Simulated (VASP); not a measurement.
How long does r²SCAN take for HfCo?

The system is a crystal of composition HfCo. A run at the r²SCAN+U level (2 atoms, 12×12×12 k mesh) finished in 2.3 min in VASP, with 1 MPI rank on an AMD EPYC 9R14 (Zen 4).

Starting cell: 2 atoms, space group Fm-3m, edges of 3.476 Å, angles of 60°, 14.84 Å³ per atom. Relaxation of cell and atoms, run with VASP 6.6.1. Further output: populations. Settings: plane waves to 600 eV with PAW (Co, Hf_pv); a 9×9×9 k mesh; spin-polarised. PBE took 1.7 min with 1 MPI rank on an AMD EPYC 7R43 (Zen 3). Result: relaxed volume 16.77 Å³/atom, no gap.

Another cell: 2 atoms, space group Fm-3m, edges of 3.311 Å, angles of 60°, 12.83 Å³ per atom. Single point, run with VASP 6.6.1. Settings: plane waves to 660 eV with PAW (Co, Hf_pv); a 12×12×12 k mesh; no spin polarisation. r²SCAN+U (U = 2.72 eV on Co) took 2.3 min with 1 MPI rank on an AMD EPYC 9R14 (Zen 4). Result: no gap, pressure 53.4 GPa.

The time of r²SCAN+U includes a first step with PBE, which took 22 s.

Each step of the r²SCAN+U run was launched with:
    mpirun -np 1 vasp_std > vasp.out

Each time is the wall time of a single run on a host shared with other jobs, which makes it rough. Some runs may not have reached the lowest state. The results hold for the settings shown, and need not be converged.
